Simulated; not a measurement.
# GaSi2NH6F2: results and run times by method

GaSi2NH6F2 has 12 atoms, and is taken here as neutral and with spin multiplicity 1. A run at the r²SCAN-D4/def2-SVP level (140 basis functions) took 5.1 s, on 2 threads of an Arm Neoverse V1.

Neighbour distances include: Ga–Si 2.78 Å, Ga–F 2.10 Å, Ga–N 1.96 Å, Si–F 1.61 to 1.79 Å. Single points, computed with an electronic-structure code. Each run used 2 threads of an Arm Neoverse V1.
- r²SCAN-D4 (def2-SVP, 140 functions; no search from other starts): 5.1 s; energy −2761.24693 hartree, HOMO–LUMO gap 4.90 eV
- HF (STO-3G, 57 functions): 0.48 s; energy −2725.50512 hartree

No ratio is drawn from the two times, since the runs differ in settings.

The r²SCAN-D4/def2-SVP run was launched with `dft run input.yaml --threads 2 --pin off --max-ram 6090MiB --events-out events.jsonl --progress --plain --runs-dir runs`.

Each time is the wall time of a single run on a host shared with other jobs, which makes it rough. The times of the program are those of a development build of December 2026. Unless noted, its times include a search for a lower state from other starts. Results belong to these settings; their convergence is not shown here.
